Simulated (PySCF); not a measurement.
# Timings for C2H4MgO3S: PBE0, B3LYP and more

C2H4MgO3S has 11 atoms, and is taken here with a charge of +2 and with spin multiplicity 1. A run at the B3LYP-D3(BJ)/def2-TZVP level (248 basis functions) finished in 12 s in PySCF, on 1 thread of an AMD EPYC 7B13 (Zen 3). Every run below took under a minute.

Neighbour distances include: Mg–S 2.77 Å, S–O 1.52 to 1.79 Å, Mg–O 1.95 to 2.08 Å, C–O 1.46 to 1.47 Å. Single points, run with PySCF 2.14.0 (with in-house routines). Settings: def2-TZVP (248 functions); density fitting. Hardware for each run: 1 thread of an AMD EPYC 7B13 (Zen 3).

| Method | Energy (hartree) | HOMO–LUMO gap (eV) | Wall time |
| --- | --- | --- | --- |
| B3LYP-D3(BJ) | −902.07216 | 4.98 | 12 s |
| LC-ωPBE | −901.64457 | 10.54 | 32 s |
| PBE0-D3(BJ) | −901.46037 | 5.69 | 12 s |

Each time is the wall time of a single run on a shared host, where other jobs can slow it. Results belong to these settings; their convergence is not shown here.
